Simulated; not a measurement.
# How long does r²SCAN take for LaZnSbO?

The system is a crystal of composition LaZnSbO. A relaxation of cell and atoms at the r²SCAN level (8 atoms, 8×8×4 k mesh) finished in 3.6 min, on 4 threads of an AMD EPYC (Zen 3). Every run below took under five minutes.

Starting cell: 8 atoms, space group P4/nmm, edges of 4.247, 4.247 and 9.651 Å, angles of 90°, 21.76 Å³ per atom. Relaxations of cell and atoms, computed with an electronic-structure code. Settings: an 8×8×4 k mesh; no spin polarisation. Each one ran with 4 threads of an AMD EPYC (Zen 3).

| Method | Basis | Relaxed volume (Å³/atom) | Gap (eV) | Wall time |
| --- | --- | --- | --- | --- |
| PBE-D3(BJ) | PAW, 420 eV | 20.79 | none | 4.3 min |
| PBEsol | PAW, 420 eV | 20.64 | none | 3.8 min |
| r²SCAN | PAW, 500 eV | 21.46 | 0.21 | 3.6 min |

No ratio to PBE-D3(BJ) is drawn for r²SCAN, since the runs differ in settings.

The r²SCAN run was launched with `dft run input.yaml --threads 4 --pin off --max-ram 10240MiB --backend cpu --events-out ev --progress --plain --runs-dir out`.

Each time is the wall time of a single run on a host shared with other jobs, which makes it rough. The program was a development build of December 2026, and later builds may differ in speed. Gaps are read on the k mesh, which can miss the band edges. The results hold for the settings shown, and need not be converged.
